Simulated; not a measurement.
# BHOClF2 at 2 levels of theory: results, times and hardware

BHOClF2 has 6 atoms, and is taken here as neutral and with spin multiplicity 2. A geometry optimisation at the PBE0-D4/def2-SVP level (79 basis functions) took 3.0 min, on 2 threads of an Arm Neoverse V2.

Neighbour distances at the start: B–Cl 1.83 Å, B–F 1.31 Å, B–O 1.33 Å, O–H 0.96 Å. No bond of normal length joins BHOClF and F, which come within 2.69 Å. Geometry optimisation, run with an electronic-structure code. Settings: def2-SVP (79 functions); unrestricted. PBE0-D4 took 3.0 min on 2 threads of an Arm Neoverse V2. Result: energy −759.85544 hartree, dipole 2.05 D.

Neighbour distances at the start: B–Cl 1.84 Å, B–F 1.31 Å, B–O 1.34 Å, O–H 0.97 Å. No bond of normal length joins BHOClF and F, which come within 2.69 Å. Geometry optimisation, computed with an electronic-structure code. Settings: def2-SVP (79 functions); unrestricted. r²SCAN took 64 s on 4 threads of an Arm Neoverse V1. Result: energy −760.13708 hartree, dipole 2.03 D.

The PBE0-D4 run was launched with `dft run input.yaml --threads 2 --pin off --max-ram 3072MiB --backend cpu --events-out ev --progress --plain --runs-dir out`.

Each time is the wall time of a single run on a shared host, where other jobs can slow it. The program was a development build of December 2026, and later builds may differ in speed. Unless noted, its times include a search for a lower state from other starts. Results belong to these settings; their convergence is not shown here.
